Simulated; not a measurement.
# C4H10N at 3 levels of theory: results, times and hardware

C4H10N (SMILES CC1C[NH2+]C1) has 15 atoms, and is taken here with a charge of +1 and with spin multiplicity 1. A run at the CCSD(T)/def2-SVP level (120 basis functions) needed 20 s, on 2 threads of an Intel Xeon at 2.7 GHz. Every run below took under a minute.

Neighbour distances: C–N 1.53 Å, C–C 1.52 to 1.55 Å, N–H 1.03 Å, C–H 1.10 Å. Single points, run with an electronic-structure code. Each run used 2 threads of an Intel Xeon at 2.7 GHz.
- MP2 (def2-TZVPP, 295 functions; 5 frozen orbitals): 13 s; energy −212.46791 hartree, correlation energy −0.88726 hartree
- CCSD(T) (def2-SVP, 120 functions; 5 frozen orbitals): 20 s; energy −212.16221 hartree, correlation energy −0.81480 hartree

No ratio is drawn from the two times, since the runs differ in settings.

Another geometry was used too. Neighbour distances: C–N 1.50 Å, C–C 1.52 to 1.54 Å, N–H 1.02 Å, C–H 1.09 Å. Single point, computed with an electronic-structure code. Settings: def2-SVP (120 functions); no search from other starts. r²SCAN-D4 took 2.5 s on 2 threads of an Intel Xeon at 2.7 GHz. Result: energy −212.63752 hartree.

The CCSD(T)/def2-SVP run was launched with `dft run input.yaml --threads 2 --pin off --max-ram 4350MiB --events-out events.jsonl --progress --plain --runs-dir runs`.

Times are wall-clock times, each measured once on a shared host, where other jobs can slow it. The program was a development build of December 2026, and later builds may differ in speed. Unless noted, its times include a search for a lower state from other starts. Results belong to these settings; their convergence is not shown here.
